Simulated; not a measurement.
# C2H4BN at 6 levels of theory: results, times and hardware

C2H4BN has 8 atoms, and is taken here as neutral and with spin multiplicity 1. A run at the CCSD(T)/def2-TZVPP level (180 basis functions) finished in 59 s, on 2 threads of an Arm Neoverse N1.

Neighbour distances include: C–N 1.20 Å, C–C 1.33 Å, B–C 1.51 Å, N–H 1.01 Å. Single points, computed with an electronic-structure code. Settings: def2-TZVPP (180 functions). Hardware for each run: 2 threads of an Arm Neoverse N1.
- PBE-D4: 2.5 s; energy −158.02005 hartree
- r²SCAN-D4: 5.5 s; energy −158.13173 hartree
- B3LYP-D4: 3.7 s; energy −158.24631 hartree
- PBE0-D4: 3.6 s; energy −158.03030 hartree, HOMO–LUMO gap 6.10 eV
- ωB97M-V: 11 s; energy −158.15607 hartree
- CCSD(T) (4 frozen orbitals): 59 s; energy −157.87093 hartree, correlation energy −0.66265 hartree

On like hardware and at like settings, r²SCAN-D4 took about 2.2 times as long as PBE-D4, ωB97M-V about 4.5 times and CCSD(T) about 24 times.

The CCSD(T) run was launched with `dft run in.yaml --threads 2 --pin off --events-out ev --progress --plain --max-ram 4352MiB`.

Times are wall-clock times, each measured once on a shared host, where other jobs can slow it. The program was a development build of December 2026, and later builds may differ in speed. Unless noted, its times include a search for a lower state from other starts. Results belong to these settings; their convergence is not shown here.
